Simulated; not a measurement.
# Timings for Ru2Al: PBE, CCSD(T) and more

Ru2Al has 3 atoms, and is taken here with a charge of +1 and with spin multiplicity 1. A run at the CCSD(T)/def2-TZVPP level (154 basis functions) finished in 3.1 min, on 4 threads of an Arm Neoverse N1, building on an earlier run. Every run below took under five minutes.

Neighbour distances: Ru–Ru 2.11 Å, Ru–Al 2.30 to 2.42 Å. Single points, computed with an electronic-structure code. Settings: no search from other starts. Each one ran with 4 threads of an Arm Neoverse N1.

| Method | Basis | Energy (hartree) | Correlation energy (hartree) | HOMO–LUMO gap (eV) | Wall time | Notes |
| --- | --- | --- | --- | --- | --- | --- |
| PBE-D4 | def2-TZVP (117 functions) | −431.84639 | – | – | 2.0 s | core potential; started from an earlier run |
| revPBE-D4 | def2-TZVP (117 functions) | −432.00419 | – | – | 2.0 s | core potential; started from an earlier run |
| r²SCAN-D4 | def2-TZVP (117 functions) | −431.94098 | – | 0.08 | 4.7 s | core potential; started from an earlier run; also forces |
| HF | STO-3G (63 functions) | −9034.01316 | – | 6.82 | 5.0 s |  |
| B3LYP-D4 | def2-TZVP (117 functions) | −431.97263 | – | 1.16 | 6.0 s | core potential; started from an earlier run |
| r²SCAN0-D4 | def2-TZVP (117 functions) | −431.79407 | – | 1.66 | 12 s | core potential; started from an earlier run |
| r²SCANh-D4 | def2-TZVP (117 functions) | −431.88049 | – | 0.69 | 4.9 s | core potential; started from an earlier run |
| PBE-QIDH | def2-TZVP (117 functions) | −431.44493 | – | – | 5.5 s | 5 frozen orbitals; core potential; started from an earlier run |
| MP2 | def2-TZVP (117 functions) | −430.84075 | −1.13461 | – | 8.0 s | 5 frozen orbitals; core potential; started from an earlier run |
| CCSD(T) | def2-TZVPP (154 functions) | −431.08367 | −1.36564 | – | 3.1 min | 5 frozen orbitals; core potential; started from an earlier run |

No ratio to PBE-D4/def2-TZVP is drawn for the higher levels, because of different settings or a start from an earlier run. The T1 diagnostic reaches 0.081, so coupled cluster is less dependable here than usual.

The CCSD(T)/def2-TZVPP run was launched with `dft run in.yaml --threads 4 --pin off --events-out ev --progress --plain --max-ram 3916MiB`.

Times are wall-clock times, each measured once on a host shared with other jobs, which makes it rough. The times of the program are those of a development build of December 2026. Results belong to these settings; their convergence is not shown here.
